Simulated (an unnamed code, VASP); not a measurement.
# How long does HSE06 take for Zn3Ga3As3Se3?

The system is an interface cell of composition Zn3Ga3As3Se3. A run at the HSE06 level (12 atoms, 4×3×1 k mesh) needed 11 s in the unnamed code, on one NVIDIA GB300 GPU and 8 threads of an Arm Neoverse V2.

Cell: 12 atoms, edges of 4.002, 5.660 and 11.988 Å, angles of 90°. Single point with forces, populations and analysis of states, run with the unnamed code. Settings: plane waves to 420 eV with PAW; a 4×3×1 k mesh; no spin polarisation. HSE06 took 11 s on one NVIDIA GB300 GPU and 8 threads of an Arm Neoverse V2. Result: gap 1.63 eV, largest force 0.192 eV/Å.

The cell is the same as above. Single point with forces, stress and fields on a grid, run with VASP 6.6.1. Settings: plane waves to 400 eV with PAW (As, Ga_d, Se, Zn); a 6×4×2 k mesh; no spin polarisation; PBEsol. Result: gap 0.60 eV, largest force 0.009 eV/Å.

The HSE06 run was launched with `dft run in.yaml --threads 8 --pin off --max-ram 76000MiB --runs-dir r --events-out ev --progress --plain --backend cuda --devices 0,`.

Each time is the wall time of a single run on a shared host, where other jobs can slow it. Other jobs may have used the GPU too. The times of the unnamed code are those of a development build of December 2026. Gaps lie between the cell's highest filled and lowest empty level on the k mesh. The results hold for the settings shown, and need not be converged.
